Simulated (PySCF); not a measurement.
# What ωB97X-D and PBE0 cost for Si2H6SO6

Si2H6SO6 has 15 atoms, and is taken here as neutral and with spin multiplicity 1. An NMR calculation at the PBE0/pcSseg-1 level (204 basis functions) took 2.1 min in PySCF, on 1 thread of an Intel Xeon at 2.5 GHz. Every run below took under five minutes.

Neighbour distances: Si–S 2.10 to 2.18 Å, Si–O 1.64 to 1.67 Å, O–H 0.96 to 0.97 Å. NMR calculations, computed with PySCF 2.14.0 (with in-house routines). Settings: pcSseg-1 (204 functions); density fitting. Hardware for each run: 1 thread of an Intel Xeon at 2.5 GHz.

| Method | Mean H shielding (ppm) | HOMO–LUMO gap (eV) | Wall time | Notes |
| --- | --- | --- | --- | --- |
| PBE0 | 28.37 | 7.80 | 2.1 min | also field gradients and fields on a grid |
| ωB97X-D | 28.46 | 11.48 | 91 s |  |

No ratio is drawn from the two times, since the runs differ in settings.

Times are wall-clock times, each measured once on a shared host, where other jobs can slow it. Results belong to these settings; their convergence is not shown here.
